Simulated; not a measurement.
# Timings for C3BN3O3: BLYP, CCSD(T) and more

C3BN3O3 (SMILES O=C=NB(N=C=O)N=C=O) has 10 atoms, and is taken here as neutral and with spin multiplicity 1. A run at the CCSD(T)/def2-TZVPP level (310 basis functions) took 10 s, on one NVIDIA H100 GPU and 2 threads of an AMD EPYC 7R13 (Zen 3).

Neighbour distances: C–O 1.16 Å, C–N 1.20 Å, B–N 1.42 Å. Single points, run with an electronic-structure code. Hardware for each run: one NVIDIA H100 GPU and 2 threads of an AMD EPYC 7R13 (Zen 3).

| Method | Basis | Energy (hartree) | Correlation energy (hartree) | HOMO–LUMO gap (eV) | Wall time | Notes |
| --- | --- | --- | --- | --- | --- | --- |
| BLYP-D4 | def2-TZVPP (310 functions) | −529.40493 | – | 4.94 | 2.0 s |  |
| revPBE-D4 | def2-TZVPP (310 functions) | −529.35114 | – | 4.97 | 1.8 s |  |
| B97M-V | def2-TZVPP (310 functions) | −529.39046 | – | 5.74 | 2.3 s |  |
| r²SCAN-D4 | def2-TZVPP (310 functions) | −529.19843 | – | 5.51 | 2.6 s | also forces |
| HSE06-D4 | def2-TZVPP (310 functions) | −528.85010 | – | 6.46 | 3.5 s |  |
| LC-ωPBE | def2-TZVPP (310 functions) | −529.07941 | – | 12.11 | 3.6 s |  |
| PBE0-D4 | def2-TZVPP (310 functions) | −528.87467 | – | 7.24 | 1.7 s |  |
| PBE-QIDH | def2-TZVPP (310 functions) | −528.77284 | – | – | 2.2 s | 10 frozen orbitals |
| MP2 | def2-QZVPP (570 functions) | −528.51706 | −1.89233 | – | 3.3 s | 10 frozen orbitals |
| RPA@PBE | def2-TZVPP (310 functions) | −529.12786 | −2.64591 | – | 5.5 s | 10 frozen orbitals |
| CCSD(T) | def2-TZVPP (310 functions) | −528.43750 | −1.83462 | – | 10 s | 10 frozen orbitals |

No ratio to BLYP-D4/def2-TZVPP is drawn for the higher levels, because of different settings or a GPU on a shared host.

The CCSD(T)/def2-TZVPP run was launched with `dft run in.yaml --threads 2 --pin off --events-out ev --progress --plain --max-ram 20480MiB --backend cuda --devices 0, --max-vram 18GiB`.

Times are wall-clock times, each measured once on a host shared with other jobs, which makes it rough. Other jobs may have used the GPU too. The program was a development build of December 2026, and later builds may differ in speed. Unless noted, its times include a search for a lower state from other starts. Results belong to these settings; their convergence is not shown here.
